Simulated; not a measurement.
# The cost of calculations on C2N2Te

C2N2Te has 5 atoms, and is taken here as neutral and with spin multiplicity 3, which need not be its ground state. A run at the PBE0-D4/def2-TZVP level (174 basis functions) took 3.8 s, on 4 threads of an Arm Neoverse V1.

Neighbour distances: C–Te 2.07 Å, C–N 1.16 Å. Single points, run with an electronic-structure code. Settings: def2-TZVP (174 functions); unrestricted; no search from other starts; core potential. Hardware for each run: 4 threads of an Arm Neoverse V1.
- PBE-D4 (started from an earlier run): 2.3 s; energy −453.42548 hartree
- r²SCAN-D4 (started from an earlier run): 6.0 s; energy −453.63938 hartree
- PBE0-D4: 3.8 s; energy −453.42604 hartree

No ratio to PBE-D4 is drawn for r²SCAN-D4 or PBE0-D4, because of different settings or a start from an earlier run.

The PBE0-D4 run was launched with `dft run in.yaml --threads 4 --pin off --events-out ev --progress --plain --max-ram 3916MiB`.

Each time is the wall time of a single run on a host shared with other jobs, which makes it rough. The times of the program are those of a development build of December 2026. Results belong to these settings; their convergence is not shown here.
